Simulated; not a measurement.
# C2H6BGaS: results and run times by method

C2H6BGaS (SMILES [CH3][GaH][B]1CS1) has 11 atoms, and is taken here as neutral and with spin multiplicity 1. A run at the CCSD(T)/def2-TZVPP level (267 basis functions) took 90 s, on 4 threads of an Intel Xeon Platinum 8581C (Emerald Rapids). Every run below took under five minutes.

Neighbour distances include: Ga–C 1.97 Å, Ga–B 2.05 Å, C–S 1.84 Å, B–S 1.76 Å. Single points, computed with an electronic-structure code. Hardware for each run: 4 threads of an Intel Xeon Platinum 8581C (Emerald Rapids).

| Method | Basis | Energy (hartree) | Correlation energy (hartree) | HOMO–LUMO gap (eV) | Dipole (D) | Wall time | Notes |
| --- | --- | --- | --- | --- | --- | --- | --- |
| BLYP-D4 | def2-TZVPP (267 functions) | −2427.78243 | – | 4.00 | – | 1.6 s |  |
| revPBE-D4 | def2-TZVPP (267 functions) | −2427.54225 | – | 4.09 | – | 1.6 s |  |
| B97M-V | def2-TZVPP (267 functions) | −2427.30586 | – | 4.45 | – | 4.7 s |  |
| r²SCAN-D4 | def2-TZVPP (267 functions) | −2427.65570 | – | 4.50 | 1.24 | 3.1 s | also forces |
| BHLYP-D4 | def2-TZVPP (267 functions) | −2427.67182 | – | 7.73 | – | 2.5 s |  |
| HSE06-D4 | def2-TZVPP (267 functions) | −2427.22355 | – | 5.25 | – | 2.7 s |  |
| PBE0-D4 | def2-TZVPP (267 functions) | −2427.23888 | – | 6.01 | – | 2.8 s |  |
| B2PLYP | def2-TZVPP (267 functions) | −2427.16026 | – | – | – | 4.3 s | 17 frozen orbitals |
| MP2 | def2-QZVPP (510 functions) | −2425.91295 | −1.13433 | – | – | 34 s | 17 frozen orbitals |
| RPA@PBE | def2-TZVPP (267 functions) | −2426.05006 | −1.39684 | – | – | 2.8 s | 17 frozen orbitals |
| CCSD(T) | def2-TZVPP (267 functions) | −2425.64851 | −0.92550 | – | – | 90 s | 17 frozen orbitals |

On like hardware and at like settings, B2PLYP/def2-TZVPP took about 2.6 times as long as BLYP-D4/def2-TZVPP, RPA@PBE/def2-TZVPP about 1.7 times and CCSD(T)/def2-TZVPP about 54 times. No ratio to BLYP-D4/def2-TZVPP is drawn for r²SCAN-D4/def2-TZVPP or MP2/def2-QZVPP, since the runs differ in settings.

The CCSD(T)/def2-TZVPP run was launched with `dft run in.yaml --threads 4 --pin off --events-out ev --progress --plain --max-ram 10444MiB`.

Each time is the wall time of a single run on a shared host, where other jobs can slow it. The times of the program are those of a development build of December 2026. Unless noted, its times include a search for a lower state from other starts. Results belong to these settings; their convergence is not shown here.
